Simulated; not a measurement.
# The cost of calculations on Ga31As33

The system is a supercell of composition Ga31As33 with a charge of +1 per cell. A run at the HSE06 level (64 atoms, 2×2×2 k mesh) finished in 74 min, on 16 threads of an Intel Xeon at 2.5 GHz (Skylake/Cascade Lake).

Cell: 64 atoms, edges of 11.320 Å, angles of 90°, 22.67 Å³ per atom. Single point with forces, populations and analysis of states, computed with an electronic-structure code. Settings: plane waves to 500 eV with PAW; a 1×1×1 shifted k mesh; spin-polarised; symmetry off. r²SCAN took 17 s on one NVIDIA GB300 GPU and 8 threads of an Arm Neoverse V2. Result: gap 0.39 eV, largest force 0.072 eV/Å, net moment 1.00 μB.

Another structure of this composition: 64 atoms, edges of 11.307 Å, angles of 90°, 22.58 Å³ per atom. Single point with forces, computed with an electronic-structure code. Settings: plane waves to 420 eV with PAW; a 2×2×2 k mesh; spin-polarised; total moment held. HSE06 took 74 min on 16 threads of an Intel Xeon at 2.5 GHz (Skylake/Cascade Lake). Result: no gap, largest force 0.068 eV/Å, net moment 1.00 μB.

The HSE06 run was launched with `dft run input.yaml --threads 16 --pin off --max-ram 112640MiB --backend cpu --events-out ev --progress --plain --runs-dir out`.

Times are wall-clock times, each measured once on a host shared with other jobs, which makes it rough. Other jobs may have used the GPU too. The times of the program are those of a development build of December 2026. With spin, its times can include a search for a lower state. Gaps lie between the cell's highest filled and lowest empty level on the k mesh. Results belong to these settings; their convergence is not shown here.
